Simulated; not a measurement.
# What PBE0 and B2PLYP cost for ZrBr3F

ZrBr3F has 5 atoms, and is taken here with a charge of −1 and with spin multiplicity 2. A run at the B2PLYP/def2-mTZVP level (160 basis functions) took 62 s, on 4 threads of an Intel Xeon 6975P-C (Granite Rapids).

Neighbour distances: Zr–Br 2.48 Å, Zr–F 1.88 Å. Single point, run with an electronic-structure code. Settings: def2-TZVPD (251 functions); unrestricted; no search from other starts; core potential. PBE0 took 38 s on 2 threads of an Intel Xeon Platinum 8259CL (Cascade Lake). Result: energy −7868.78014 hartree.

Another geometry was used too. Neighbour distances: Zr–Br 2.48 Å, Zr–F 1.87 Å. Single point, computed with an electronic-structure code. Settings: def2-mTZVP (160 functions); unrestricted; core potential. B2PLYP (28 frozen orbitals) took 62 s on 4 threads of an Intel Xeon 6975P-C (Granite Rapids). Result: energy −7868.37271 hartree.

The B2PLYP/def2-mTZVP run was launched with `dft run in.yaml --threads 4 --pin off --events-out ev --progress --plain --max-ram 11315MiB`.

Each time is the wall time of a single run on a host shared with other jobs, which makes it rough. The program was a development build of December 2026, and later builds may differ in speed. Unless noted, its times include a search for a lower state from other starts. Results belong to these settings; their convergence is not shown here.
